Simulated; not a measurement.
# Timings for AlB2H2ClF: HF and r²SCAN

AlB2H2ClF has 7 atoms, and is taken here with a charge of +1 and with spin multiplicity 1. A run at the r²SCAN-D4/def2-SVP level (88 basis functions) needed 4.2 s, on 1 thread of an AMD EPYC (Zen 3). Every run below took under ten seconds.

Neighbour distances: Al–Cl 1.99 Å, Al–B 2.03 Å, B–F 1.25 Å, B–H 1.17 Å. No bond of normal length joins AlBH2Cl and BF, which come within 2.08 Å. Single points, run with an electronic-structure code. Each one ran with 1 thread of an AMD EPYC (Zen 3).

| Method | Basis | Energy (hartree) | HOMO–LUMO gap (eV) | Wall time | Notes |
| --- | --- | --- | --- | --- | --- |
| r²SCAN-D4 | def2-SVP (88 functions) | −852.57855 | 2.40 | 4.2 s | no search from other starts |
| HF | STO-3G (35 functions) | −841.37204 | – | 0.47 s |  |

No ratio is drawn from the two times, since the runs differ in settings.

The r²SCAN-D4/def2-SVP run was launched with `dft run input.yaml --threads 1 --pin off --max-ram 2610MiB --events-out events.jsonl --progress --plain --runs-dir runs`.

Times are wall-clock times, each measured once on a host shared with other jobs, which makes it rough. The program was a development build of December 2026, and later builds may differ in speed. Unless noted, its times include a search for a lower state from other starts. Results belong to these settings; their convergence is not shown here.
